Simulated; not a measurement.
# C2H4ClGa: results and run times by method

C2H4ClGa (SMILES [CH2][CH2][Ga][Cl]) has 8 atoms, and is taken here as neutral and with spin multiplicity 3, which need not be its ground state. A run at the r²SCAN-D4/def2-SVP level (98 basis functions) finished in 3.6 s, on 2 threads of an Arm Neoverse V1.

Neighbour distances: Ga–Cl 2.17 Å, Ga–C 2.27 Å, C–C 1.46 Å, C–H 1.08 to 1.10 Å. Single points, run with an electronic-structure code. Settings: unrestricted. Each one ran with 2 threads of an Arm Neoverse V1.

| Method | Basis | Energy (hartree) | Wall time | Notes |
| --- | --- | --- | --- | --- |
| r²SCAN-D4 | def2-SVP (98 functions) | −2463.09613 | 3.6 s | no search from other starts |
| HF | STO-3G (41 functions) | −2432.67158 | 3.0 s |  |

No cost ratio is given, since the runs differ in settings. ⟨S²⟩ of the unrestricted determinant reaches 2.36, against 2.00 for a pure spin state.

The r²SCAN-D4/def2-SVP run was launched with `dft run input.yaml --threads 2 --pin off --max-ram 4350MiB --events-out events.jsonl --progress --plain --runs-dir runs`.

Times are wall-clock times, each measured once on a shared host, where other jobs can slow it. The program was a development build of December 2026, and later builds may differ in speed. Unless noted, its times include a search for a lower state from other starts. Results belong to these settings; their convergence is not shown here.
